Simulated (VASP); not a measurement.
# What PBE and r²SCAN cost for LiI

The system is a crystal of composition LiI. A relaxation of cell and atoms at the r²SCAN level (4 atoms, 6×6×4 k mesh) finished in 33 min in VASP, with 1 MPI rank on an Intel Xeon Platinum 8488C (Sapphire Rapids).

Starting cell: 4 atoms, space group P6_3mc, edges of 4.544, 4.544 and 7.292 Å, angles of 90°, 90° and 120°, 32.60 Å³ per atom. Relaxations of cell and atoms, run with VASP 6.6.1. Settings: a 6×6×4 k mesh; no spin polarisation.

| Method | Basis | Relaxed volume (Å³/atom) | Gap (eV) | Wall time | Hardware |
| --- | --- | --- | --- | --- | --- |
| PBE | PAW (I, Li_sv), 750 eV | 33.36 | 4.35 | 3.0 min | 1 MPI rank, Intel Xeon Platinum 8375C (Ice Lake) |
| r²SCAN | PAW (I, Li_sv), 830 eV | 32.84 | 5.10 | 33 min | 1 MPI rank, Intel Xeon Platinum 8488C (Sapphire Rapids) |

No cost ratio is given, since the runs differ in hardware and settings. The time of r²SCAN includes a first relaxation with PBE, which took 3.2 min.

Each step of the r²SCAN run was launched with `mpirun -np 1 vasp_std > vasp.out`.

Each time is the wall time of a single run on a shared host, where other jobs can slow it. Gaps are read on the k mesh, which can miss the band edges. Results belong to these settings; their convergence is not shown here.
